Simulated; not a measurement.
The cost of calculations on C5H3N3O

C5H3N3O (SMILES N#Cc1cc(O)cnn1) has 12 atoms, and is taken here as neutral and with spin multiplicity 1. A run at the r²SCAN-D4/def2-SVP level (141 basis functions) finished in 2.4 s, on 4 threads of an Arm Neoverse V1. Every run below took under ten seconds.

Neighbour distances include: C–O 1.34 Å, N–N 1.29 Å, C–N 1.14 to 1.33 Å, C–C 1.39 to 1.42 Å. Single points, run with an electronic-structure code. Each one ran with 4 threads of an Arm Neoverse V1.

Method     Basis                     Energy (hartree)  Wall time  Notes
r²SCAN-D4  def2-SVP (141 functions)  −431.19054        2.4 s      no search from other starts
HF         STO-3G (48 functions)     −423.73760        0.26 s

No ratio is drawn from the two times, since the runs differ in settings.

The r²SCAN-D4/def2-SVP run was launched with:
    dft run input.yaml --threads 4 --pin off --max-ram 7830MiB --events-out events.jsonl --progress --plain --runs-dir runs

Each time is the wall time of a single run on a host shared with other jobs, which makes it rough. The times of the program are those of a development build of December 2026. Unless noted, its times include a search for a lower state from other starts. Results belong to these settings; their convergence is not shown here.
